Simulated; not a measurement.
# C4H12F6NP at 2 levels of theory: results, times and hardware

C4H12F6NP (SMILES C[N+](C)(C)C.F[P-](F)(F)(F)(F)F) has 24 atoms, and is taken here as neutral and with spin multiplicity 3, which need not be its ground state. A run at the PBE0-D4/def2-TZVP level (450 basis functions) took 3.5 min, on 6 threads of an Intel Xeon at 2.5 GHz.

Neighbour distances: P–F 1.61 to 1.69 Å, C–N 1.49 to 1.50 Å, C–H 1.10 Å. No bond of normal length joins C4H12N and PF6, which come within 2.04 Å. Single points, run with an electronic-structure code. Settings: def2-TZVP (450 functions); unrestricted; no search from other starts. Hardware for each run: 6 threads of an Intel Xeon at 2.5 GHz.
- PBE-D4 (started from an earlier run): 1.7 min; energy −1154.08462 hartree
- PBE0-D4: 3.5 min; energy −1154.09040 hartree

No ratio is drawn from the two times, since the runs differ in settings.

The PBE0-D4 run was launched with `dft run in.yaml --threads 6 --pin off --events-out ev --progress --plain --max-ram 7833MiB`.

Each time is the wall time of a single run on a host shared with other jobs, which makes it rough. The times of the program are those of a development build of December 2026. The results hold for the settings shown, and need not be converged.
